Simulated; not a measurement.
# Si2NHCl: results and run times by method

Si2NHCl (SMILES [Si]=N[SiH-]Cl) has 5 atoms, and is taken here with a charge of −1 and with spin multiplicity 3, which need not be its ground state. A run at the r²SCAN-D4/def2-SVPD level (103 basis functions) needed 14 s, on 1 thread of an Arm Neoverse N1. Every run below took under a minute.

Neighbour distances: Si–Cl 2.51 Å, Si–N 1.64 to 1.68 Å, Si–H 1.47 Å. Single points, run with an electronic-structure code. Settings: unrestricted. Each one ran with 1 thread of an Arm Neoverse N1.

| Method | Basis | Energy (hartree) | Wall time | Notes |
| --- | --- | --- | --- | --- |
| r²SCAN-D4 | def2-SVPD (103 functions) | −1094.11118 | 14 s | no search from other starts |
| HF | STO-3G (33 functions) | −1079.90802 | 2.9 s |  |

No cost ratio is given, since the runs differ in settings. The highest filled level lies above zero in at least one run, where the extra charge is then held only by the finite basis. ⟨S²⟩ of the unrestricted determinant reaches 2.35, against 2.00 for a pure spin state.

The r²SCAN-D4/def2-SVPD run was launched with `dft run input.yaml --threads 1 --pin off --max-ram 2610MiB --events-out events.jsonl --progress --plain --runs-dir runs`.

Each time is the wall time of a single run on a shared host, where other jobs can slow it. The times of the program are those of a development build of December 2026. Unless noted, its times include a search for a lower state from other starts. Results belong to these settings; their convergence is not shown here.
